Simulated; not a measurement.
What PBE and r²SCAN cost for EuAgSn

The system is a crystal of composition EuAgSn. A relaxation of cell and atoms at the r²SCAN level (6 atoms, 8×8×6 k mesh) needed 2.6 min, on 8 threads of an Intel Xeon 6975P-C (Granite Rapids). Every run below took under five minutes.

Starting cell: 6 atoms, space group C2/m, edges of 6.172, 6.172 and 7.832 Å, angles of 128.4°, 128.4° and 46.2°, 26.50 Å³ per atom. Relaxations of cell and atoms, computed with an electronic-structure code. Further output: populations. Settings: an 8×8×6 k mesh; spin-polarised.

Method  Basis        Relaxed volume (Å³/atom)  Gap (eV)  Net moment (μB)  Wall time  Hardware                                        Notes
PBE     PAW, 420 eV  26.46                     none      13.82            2.4 min    8 threads, Arm Neoverse V2                      also fields on a grid
PBEsol  PAW, 420 eV  24.78                     none      13.75            2.6 min    8 threads, Arm Neoverse V2
r²SCAN  PAW, 500 eV  26.12                     none      13.93            2.6 min    8 threads, Intel Xeon 6975P-C (Granite Rapids)

No ratio to PBE is drawn for r²SCAN, since the runs differ in hardware and settings.

The r²SCAN run was launched with:
    dft run input.yaml --threads 8 --pin off --max-ram 14336MiB --backend cpu --events-out ev --progress --plain --runs-dir out

Each time is the wall time of a single run on a host shared with other jobs, which makes it rough. The times of the program are those of a development build of December 2026. Some runs may not have reached the lowest state. Results belong to these settings; their convergence is not shown here.
